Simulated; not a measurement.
# Gd2Tl at 3 levels of theory: results, times and hardware

The system is a crystal of composition Gd2Tl. A relaxation of cell and atoms at the r²SCAN level (6 atoms, 9×9×6 k mesh) needed 2.3 min, on 8 threads of an Arm Neoverse V1.

Starting cell: 6 atoms, space group P6_3/mmc, edges of 5.417, 5.417 and 6.757 Å, angles of 90°, 90° and 120°, 28.62 Å³ per atom. Relaxations of cell and atoms, computed with an electronic-structure code. Further output: populations. Settings: a 9×9×6 k mesh; spin-polarised.
- PBE (plane waves to 420 eV with PAW): 17 s on 8 threads of an AMD EPYC 9R45 (Zen 5); relaxed volume 29.41 Å³/atom, no gap, net moment 30.01 μB
- PBEsol (plane waves to 420 eV with PAW; also fields on a grid): 67 s on 8 threads of an Arm Neoverse V2; relaxed volume 27.71 Å³/atom, no gap, net moment 29.98 μB
- r²SCAN (plane waves to 500 eV with PAW): 2.3 min on 8 threads of an Arm Neoverse V1; relaxed volume 28.82 Å³/atom, no gap, net moment 30.75 μB

No ratio to PBE is drawn for r²SCAN, since the runs differ in hardware and settings.

The r²SCAN run was launched with `dft run input.yaml --threads 8 --pin off --max-ram 14336MiB --backend cpu --events-out ev --progress --plain --runs-dir out`.

Each time is the wall time of a single run on a shared host, where other jobs can slow it. The times of the program are those of a development build of December 2026. Some runs may not have reached the lowest state. Results belong to these settings; their convergence is not shown here.
